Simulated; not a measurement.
# HBr at 6 levels of theory: results, times and hardware

HBr (SMILES [BrH+2]) has 2 atoms, and is taken here with a charge of +2 and with spin multiplicity 3, which need not be its ground state. A geometry optimisation at the MP2/def2-TZVPP level (62 basis functions) needed 21 s, on 1 thread of an Intel Xeon at 2.5 GHz (Skylake/Cascade Lake). Every run below took under a minute.

Neighbour distances at the start: Br–H 1.56 Å. Geometry optimisations, computed with an electronic-structure code. Settings: unrestricted.

| Method | Basis | Energy (hartree) | Correlation energy (hartree) | Wall time | Hardware | Notes |
| --- | --- | --- | --- | --- | --- | --- |
| PBE-D4 | def2-TZVPP (62 functions) | −2573.17563 | – | 11 s | 1 thread, Intel Xeon at 2.5 GHz (Skylake/Cascade Lake) |  |
| r²SCAN-D4 | def2-TZVPP (62 functions) | −2573.54235 | – | 13 s | 1 thread, Intel Xeon at 2.5 GHz (Skylake/Cascade Lake) |  |
| B3LYP-D4 | def2-TZVPP (62 functions) | −2573.58782 | – | 11 s | 1 thread, Intel Xeon at 2.5 GHz (Skylake/Cascade Lake) |  |
| B2PLYP | def2-TZVPP (62 functions) | −2573.18021 | – | 24 s | 1 thread, Intel Xeon at 2.5 GHz (Skylake/Cascade Lake) | 9 frozen orbitals |
| MP2 | def2-TZVPP (62 functions) | −2572.10047 | −0.21495 | 21 s | 1 thread, Intel Xeon at 2.5 GHz (Skylake/Cascade Lake) | 9 frozen orbitals |
| CCSD(T) | cc-pV(T+d)Z | −2572.12098 | −0.18810 | 13 s | 2 threads, Arm Neoverse V2 | 9 frozen orbitals |

No ratio to PBE-D4/def2-TZVPP is drawn for the higher levels, because of different hardware or settings or possibly different numbers of steps.

The MP2/def2-TZVPP run was launched with `dft run input.yaml --threads 1 --pin off --max-ram 2560MiB --backend cpu --events-out ev --progress --plain --runs-dir out`.

Times are wall-clock times, each measured once on a host shared with other jobs, which makes it rough. The program was a development build of December 2026, and later builds may differ in speed. Unless noted, its times include a search for a lower state from other starts. The results hold for the settings shown, and need not be converged.
